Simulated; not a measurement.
# AgBGeSiH: results and run times by method

AgBGeSiH has 5 atoms, and is taken here as neutral and with spin multiplicity 2. A run at the r²SCAN-D4/def2-SVP level (100 basis functions) needed 1.6 s, on 2 threads of an AMD EPYC 9R45 (Zen 5). Every run below took under a minute.

Neighbour distances include: Ag–Ge 2.60 Å, Ag–Si 2.44 Å, Ag–B 2.84 Å, B–Ge 1.89 Å. Single points, run with an electronic-structure code. Settings: unrestricted. Each run used 2 threads of an AMD EPYC 9R45 (Zen 5).
- r²SCAN-D4 (def2-SVP, 100 functions; no search from other starts; core potential): 1.6 s; energy −2538.40308 hartree
- HF (STO-3G, 60 functions): 13 s; energy −7508.74073 hartree

No cost ratio is given, since the runs differ in settings. ⟨S²⟩ of the unrestricted determinant reaches 1.76, against 0.75 for a pure spin state.

The r²SCAN-D4/def2-SVP run was launched with `dft run input.yaml --threads 2 --pin off --max-ram 4350MiB --events-out events.jsonl --progress --plain --runs-dir runs`.

Times are wall-clock times, each measured once on a shared host, where other jobs can slow it. The program was a development build of December 2026, and later builds may differ in speed. Unless noted, its times include a search for a lower state from other starts. Results belong to these settings; their convergence is not shown here.
